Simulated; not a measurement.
# What r²SCAN and HSE06 cost for Li32SbCl31

The system is a supercell of composition Li32SbCl31 with a charge of −2 per cell. A run at the HSE06 level (64 atoms, 1×1×1 shifted k mesh) took 12 s, on one NVIDIA GB200 GPU and 8 threads of an Arm Neoverse V2.

Cell: 64 atoms, edges of 10.133 Å, angles of 90°, 16.26 Å³ per atom. Single points with forces, populations and analysis of states, run with an electronic-structure code. Settings: a 1×1×1 shifted k mesh; no spin polarisation; symmetry off. Hardware for each run: one NVIDIA GB200 GPU and 8 threads of an Arm Neoverse V2.
- r²SCAN (plane waves to 500 eV with PAW): 3.6 s; gap 3.39 eV, largest force 0.024 eV/Å
- HSE06 (plane waves to 420 eV with PAW): 12 s; gap 3.82 eV, largest force 0.025 eV/Å

No ratio is drawn from the two times, since the runs differ in settings.

The HSE06 run was launched with `dft run in.yaml --threads 8 --pin off --max-ram 118750MiB --runs-dir r --events-out ev --progress --plain --backend cuda --devices 0, --max-vram 170GiB`.

Each time is the wall time of a single run on a shared host, where other jobs can slow it. Other jobs may have used the GPU too. The program was a development build of December 2026, and later builds may differ in speed. Gaps lie between the cell's highest filled and lowest empty level on the k mesh. The results hold for the settings shown, and need not be converged.
